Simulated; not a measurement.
# How long does CCSD(T) take for ErCl3?

ErCl3 has 4 atoms, and is taken here as neutral and with spin multiplicity 4, which need not be its ground state. A run at the CCSD(T)/def2-SVP level (135 basis functions) took 3.2 min, on 4 threads of an Arm Neoverse V1, building on an earlier run. Every run below took under five minutes.

Neighbour distances: Er–Cl 2.41 Å. Single points, run with an electronic-structure code. Settings: unrestricted; no search from other starts; core potential; started from an earlier run. Each one ran with 4 threads of an Arm Neoverse V1.

| Method | Basis | Energy (hartree) | Correlation energy (hartree) | Dipole (D) | Wall time | Notes |
| --- | --- | --- | --- | --- | --- | --- |
| BLYP-D4 | def2-TZVP (207 functions) | −2396.37384 | – | – | 31 s |  |
| PBE-D4 | def2-TZVP (207 functions) | −2395.95488 | – | 0.07 | 33 s | also forces |
| r²SCAN-D4 | def2-TZVP (207 functions) | −2395.93414 | – | 0.08 | 3.5 min | also forces |
| HF | def2-TZVP (207 functions) | −2391.28946 | – | – | 48 s |  |
| B3LYP-D4 | def2-TZVP (207 functions) | −2396.44878 | – | – | 75 s |  |
| LC-ωPBE | def2-TZVP (207 functions) | −2396.12639 | – | – | 57 s |  |
| PBE0-D4 | def2-TZVP (207 functions) | −2395.81737 | – | – | 94 s |  |
| PBE-QIDH | def2-TZVP (207 functions) | −2394.87184 | – | – | 3.1 min | 19 frozen orbitals |
| MP2 | def2-TZVP (207 functions) | −2393.06878 | −1.77930 | – | 25 s | 19 frozen orbitals |
| RPA@PBE | def2-TZVP (207 functions) | −2393.56658 | −2.46898 | – | 33 s | 19 frozen orbitals |
| CCSD(T) | def2-SVP (135 functions) | −2392.21382 | −1.41883 | – | 3.2 min | 19 frozen orbitals |

No ratio to PBE-D4/def2-TZVP is drawn for the higher levels, because of different settings or a start from an earlier run.

The CCSD(T)/def2-SVP run was launched with `dft run in.yaml --threads 4 --pin off --events-out ev --progress --plain --max-ram 8704MiB`.

Times are wall-clock times, each measured once on a shared host, where other jobs can slow it. The times of the program are those of a development build of December 2026. The results hold for the settings shown, and need not be converged.
